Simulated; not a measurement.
Hf3B2 at 2 levels of theory: results, times and hardware

The system is a crystal of composition Hf3B2. A run at the r²SCAN level (5 atoms, 10×10×10 k mesh) took 38 s, on 1 thread of an Intel Xeon 6975P-C (Granite Rapids). Every run below took under five minutes.

Cell: 5 atoms, space group Immm, edges of 5.292 Å, angles of 142.6°, 120.2° and 72.7°, 15.28 Å³ per atom. Single points with forces and stress, computed with an electronic-structure code. Settings: a 10×10×10 k mesh; no spin polarisation. Each one ran with 1 thread of an Intel Xeon 6975P-C (Granite Rapids).

Method  Basis        Gap (eV)  Pressure (GPa)  Largest force (eV/Å)  Wall time  Notes
PBE     PAW, 420 eV  none      0.0             0.003                 83 s       also bands on a path, DOS, Bader charges, populations and fields on a grid
r²SCAN  PAW, 500 eV  none      −1.4            0.056                 38 s

No cost ratio is given, since the runs differ in settings.

The r²SCAN run was launched with:
    dft run input.yaml --threads 1 --pin off --max-ram 2560MiB --backend cpu --events-out ev --progress --plain --runs-dir out

Each time is the wall time of a single run on a shared host, where other jobs can slow it. The times of the program are those of a development build of December 2026. Results belong to these settings; their convergence is not shown here.
